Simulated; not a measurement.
Timings for Nb3Te5: PBE, PBE0 and more

Nb3Te5 has 8 atoms, and is taken here with a charge of −1 and with spin multiplicity 1. A run at the PBE0-D4/def2-TZVP level (370 basis functions) took 98 s, on 4 threads of an Intel Xeon at 2.5 GHz.

Neighbour distances: Te–Te 2.82 to 2.85 Å, Nb–Te 2.70 to 3.14 Å, Nb–Nb 2.41 to 2.69 Å. Single points, run with an electronic-structure code. Settings: def2-TZVP (370 functions); no search from other starts; core potential. Each run used 4 threads of an Intel Xeon at 2.5 GHz.

Method     Energy (hartree)  HOMO–LUMO gap (eV)  Wall time  Notes
PBE-D4     −1511.55977       –                   24 s       started from an earlier run
r²SCAN-D4  −1512.08743       0.08                59 s       started from an earlier run
PBE0-D4    −1511.49566       1.10                98 s

No ratio to PBE-D4 is drawn for r²SCAN-D4 or PBE0-D4, because of different settings or a start from an earlier run.

The PBE0-D4 run was launched with:
    dft run in.yaml --threads 4 --pin off --events-out ev --progress --plain --max-ram 6963MiB

Times are wall-clock times, each measured once on a shared host, where other jobs can slow it. The times of the program are those of a development build of December 2026. The results hold for the settings shown, and need not be converged.
